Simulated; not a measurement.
# Ga5Cl: results and run times by method

Ga5Cl has 6 atoms, and is taken here as neutral and with spin multiplicity 1. A run at the RPA@PBE/def2-TZVP level (277 basis functions) finished in 17 s, on 4 threads of an Arm Neoverse V1, building on an earlier run.

Neighbour distances: Ga–Ga 2.35 to 2.87 Å, Ga–Cl 2.17 Å. Single points, run with an electronic-structure code. Settings: def2-TZVP (277 functions); no search from other starts; started from an earlier run. Hardware for each run: 4 threads of an Arm Neoverse V1.

| Method | Energy (hartree) | Correlation energy (hartree) | HOMO–LUMO gap (eV) | Dipole (D) | Wall time | Notes |
| --- | --- | --- | --- | --- | --- | --- |
| PBE-D4 | −10082.99875 | – | 1.01 | 2.26 | 7.5 s | also forces |
| revPBE-D4 | −10083.85494 | – | 1.04 | – | 6.0 s |  |
| r²SCAN-D4 | −10084.52438 | – | 1.25 | – | 15 s |  |
| HF | −10075.80669 | – | 6.00 | – | 16 s |  |
| PBE0-D4 | −10083.20162 | – | 2.28 | – | 25 s |  |
| r²SCAN0-D4 | −10084.37878 | – | 2.42 | – | 29 s |  |
| MP2 | −10077.12193 | −1.31524 | – | – | 29 s | 50 frozen orbitals |
| RPA@PBE | −10077.59805 | −1.92496 | – | – | 17 s | 50 frozen orbitals |

No ratio to PBE-D4 is drawn for the higher levels, since the runs differ in settings.

The RPA@PBE run was launched with `dft run in.yaml --threads 4 --pin off --events-out ev --progress --plain --max-ram 4787MiB`.

Each time is the wall time of a single run on a host shared with other jobs, which makes it rough. The times of the program are those of a development build of December 2026. The results hold for the settings shown, and need not be converged.
